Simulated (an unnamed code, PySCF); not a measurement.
# Timings for Si4NH11: r²SCAN, MP2 and more

Si4NH11 (SMILES [SiH3]N[SiH]([SiH3])[SiH3]) has 16 atoms, and is taken here as neutral and with spin multiplicity 1. A run at the MP2/def2-TZVPP level (353 basis functions) needed 39 s in the unnamed code, on 2 threads of an Intel Xeon at 2.5 GHz (Skylake/Cascade Lake).

Neighbour distances: Si–Si 2.36 Å, Si–N 1.75 to 1.76 Å, Si–H 1.49 to 1.50 Å, N–H 1.02 Å. Single points, computed with the unnamed code. Hardware for each run: 2 threads of an Intel Xeon at 2.5 GHz (Skylake/Cascade Lake).
- MP2 (def2-TZVPP, 353 functions; 21 frozen orbitals): 39 s; energy −1217.41116 hartree, correlation energy −0.72067 hartree
- CCSD(T) (def2-SVP, 141 functions; 21 frozen orbitals): 36 s; energy −1216.89334 hartree, correlation energy −0.68502 hartree

No cost ratio is given, since the runs differ in settings.

Another geometry was used too. Neighbour distances: Si–Si 2.32 Å, Si–N 1.73 to 1.75 Å, Si–H 1.46 to 1.48 Å, N–H 1.01 Å. NMR calculation with field gradients, computed with PySCF 2.14.0 (with in-house routines). Settings: pcSseg-1 (168 functions); density fitting; PBE0. Result: mean H shielding 28.04 ppm, HOMO–LUMO gap 6.28 eV.

Neighbour distances: Si–Si 2.32 Å, Si–N 1.73 to 1.75 Å, Si–H 1.46 to 1.48 Å, N–H 1.01 Å. Single point, run with the unnamed code. Settings: def2-SVP (141 functions); no search from other starts. r²SCAN-D4 took 9.1 s on 2 threads of an Intel Xeon at 2.5 GHz (Skylake/Cascade Lake). Result: energy −1218.80575 hartree, HOMO–LUMO gap 4.72 eV.

The MP2/def2-TZVPP run was launched with `dft run input.yaml --threads 2 --pin off --max-ram 5220MiB --events-out events.jsonl --progress --plain --runs-dir runs`.

Times are wall-clock times, each measured once on a host shared with other jobs, which makes it rough. The times of the unnamed code are those of a development build of December 2026. Unless noted, its times include a search for a lower state from other starts. Results belong to these settings; their convergence is not shown here.
